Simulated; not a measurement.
What r²SCAN and CCSD(T) cost for SiPNH2O

SiPNH2O has 6 atoms, and is taken here as neutral and with spin multiplicity 1. A run at the CCSD(T)/def2-TZVP level (148 basis functions) finished in 69 s, on 1 thread of an AMD EPYC (Zen 3). Every run below took under five minutes.

Neighbour distances include: Si–P 2.35 Å, P–O 1.68 Å, P–N 1.59 Å, Si–O 1.74 Å. Single points, run with an electronic-structure code. Hardware for each run: 1 thread of an AMD EPYC (Zen 3).

Method   Basis                       Energy (hartree)  Correlation energy (hartree)  HOMO–LUMO gap (eV)  Dipole (D)  Wall time  Notes
PBE0     def2-TZVPD (181 functions)  −761.75425        –                             5.97                0.90        17 s       also forces
CCSD(T)  def2-TZVP (148 functions)   −761.00688        −0.73413                      –                   –           69 s       12 frozen orbitals

No ratio is drawn from the two times, since the runs differ in settings.

Another geometry was used too. Neighbour distances include: Si–P 2.42 Å, P–O 1.63 Å, P–N 1.60 Å, Si–O 1.75 Å. Single point, run with an electronic-structure code. Settings: def2-SVP (74 functions); no search from other starts. r²SCAN-D4 took 4.2 s on 1 thread of an AMD EPYC (Zen 3). Result: energy −761.62292 hartree.

The CCSD(T)/def2-TZVP run was launched with:
    dft run input.yaml --threads 1 --pin off --max-ram 2610MiB --events-out events.jsonl --progress --plain --runs-dir runs

Each time is the wall time of a single run on a host shared with other jobs, which makes it rough. The times of the program are those of a development build of December 2026. Unless noted, its times include a search for a lower state from other starts. The results hold for the settings shown, and need not be converged.
